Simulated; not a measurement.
# CH3ClZn: results and run times by method

CH3ClZn has 6 atoms, and is taken here as neutral and with spin multiplicity 1. A run at the CCSD(T)/def2-TZVPP level (179 basis functions) needed 59 s, on 2 threads of an Arm Neoverse V2. Every run below took under five minutes.

Neighbour distances: Zn–Cl 2.74 Å, Zn–C 1.91 Å, Cl–H 1.28 Å, C–H 1.10 Å. Single points, run with an electronic-structure code. Settings: def2-TZVPP (179 functions). Each one ran with 2 threads of an Arm Neoverse V2.
- PBE-D4: 2.5 s; energy −2278.91460 hartree
- r²SCAN-D4: 4.7 s; energy −2279.34671 hartree
- B3LYP-D4: 2.8 s; energy −2279.49636 hartree
- PBE0-D4: 3.3 s; energy −2278.96449 hartree, HOMO–LUMO gap 3.02 eV
- ωB97M-V: 10 s; energy −2279.26233 hartree
- CCSD(T) (15 frozen orbitals): 59 s; energy −2277.71943 hartree, correlation energy −0.91704 hartree

At the same numerical settings on the same kind of machine, r²SCAN-D4 took about 1.9 times as long as PBE-D4, ωB97M-V about 4.0 times and CCSD(T) about 24 times.

The CCSD(T) run was launched with `dft run in.yaml --threads 2 --pin off --events-out ev --progress --plain --max-ram 4352MiB`.

Times are wall-clock times, each measured once on a host shared with other jobs, which makes it rough. The times of the program are those of a development build of December 2026. Unless noted, its times include a search for a lower state from other starts. Results belong to these settings; their convergence is not shown here.
